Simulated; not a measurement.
MoH2O2Cl4 at 11 levels of theory: results, times and hardware

MoH2O2Cl4 (SMILES [OH][Mo]([OH])([Cl])([Cl])([Cl])[Cl]) has 9 atoms, and is taken here as neutral and with spin multiplicity 1. A run at the CCSD(T)/def2-TZVPP level (314 basis functions) needed 19 s, on one NVIDIA H100 GPU and 2 threads of an AMD EPYC 7R13 (Zen 3). Every run below took under a minute.

Neighbour distances: Mo–Cl 2.27 to 2.36 Å, Mo–O 1.84 Å, O–H 0.96 to 0.97 Å. Single points, computed with an electronic-structure code. Settings: core potential. Each run used one NVIDIA H100 GPU and 2 threads of an AMD EPYC 7R13 (Zen 3).

Method      Basis                       Energy (hartree)  Correlation energy (hartree)  HOMO–LUMO gap (eV)  Dipole (D)  Wall time  Notes
LDA         def2-TZVPP (314 functions)  −2053.90501       –                             1.72                –           11 s
revPBE-D4   def2-TZVPP (314 functions)  −2060.71104       –                             1.75                –           7.5 s
B97M-V      def2-TZVPP (314 functions)  −2060.48108       –                             2.02                –           7.5 s
r²SCAN-D4   def2-TZVPP (314 functions)  −2060.85919       –                             1.95                2.22        9.0 s      also forces
HSE06-D4    def2-TZVPP (314 functions)  −2060.17099       –                             2.78                –           9.5 s
PBE0-D4     def2-TZVPP (314 functions)  −2060.20844       –                             3.55                –           8.5 s
r²SCANh-D4  def2-TZVPP (314 functions)  −2060.80460       –                             2.65                –           11 s
B2PLYP      def2-TZVPP (314 functions)  −2060.28548       –                             –                   –           9.0 s      22 frozen orbitals
MP2         def2-QZVPP (535 functions)  −2058.73406       −2.06551                      –                   –           11 s       22 frozen orbitals
RPA@PBE     def2-TZVPP (314 functions)  −2059.30485       −2.83281                      –                   –           9.1 s      22 frozen orbitals
CCSD(T)     def2-TZVPP (314 functions)  −2058.58603       −1.98332                      –                   –           19 s       22 frozen orbitals

No ratio to LDA/def2-TZVPP is drawn for the higher levels, because of different settings or a GPU on a shared host.

The CCSD(T)/def2-TZVPP run was launched with:
    dft run in.yaml --threads 2 --pin off --events-out ev --progress --plain --max-ram 32768MiB --backend cuda --devices 0, --max-vram 18GiB

Each time is the wall time of a single run on a shared host, where other jobs can slow it. Other jobs may have used the GPU too. The times of the program are those of a development build of December 2026. Unless noted, its times include a search for a lower state from other starts. The results hold for the settings shown, and need not be converged.
